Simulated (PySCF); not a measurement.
# C4H8O2 at 2 levels of theory: results, times and hardware

C4H8O2 (SMILES OCCC1CO1) has 14 atoms, and is taken here as neutral and with spin multiplicity 1. An NMR calculation at the WP04/pcSseg-1 level (142 basis functions) needed 15 s in PySCF, on 1 thread of an Intel Xeon Platinum 8259CL (Cascade Lake).

Neighbour distances: C–O 1.40 to 1.41 Å, C–C 1.46 to 1.53 Å, O–H 0.96 Å, C–H 1.08 to 1.10 Å. NMR calculation, run with PySCF 2.14.0 (with in-house routines). Settings: pcSseg-1 (142 functions); density fitting; continuum solvent, chloroform. WP04 took 15 s on 1 thread of an Intel Xeon Platinum 8259CL (Cascade Lake). Result: mean C shielding 123.0 ppm, mean H shielding 29.51 ppm, HOMO–LUMO gap 8.70 eV.

The geometry is the same as above. Single point, run with PySCF 2.14.0 (with in-house routines). Settings: def2-TZVP (234 functions); density fitting; continuum solvent, chloroform. TPSS took 25 s on 1 thread of an Intel Xeon Platinum 8259CL (Cascade Lake). Result: energy −307.80967 hartree, HOMO–LUMO gap 6.79 eV, dipole 1.69 D.

Each time is the wall time of a single run on a host shared with other jobs, which makes it rough. The results hold for the settings shown, and need not be converged.
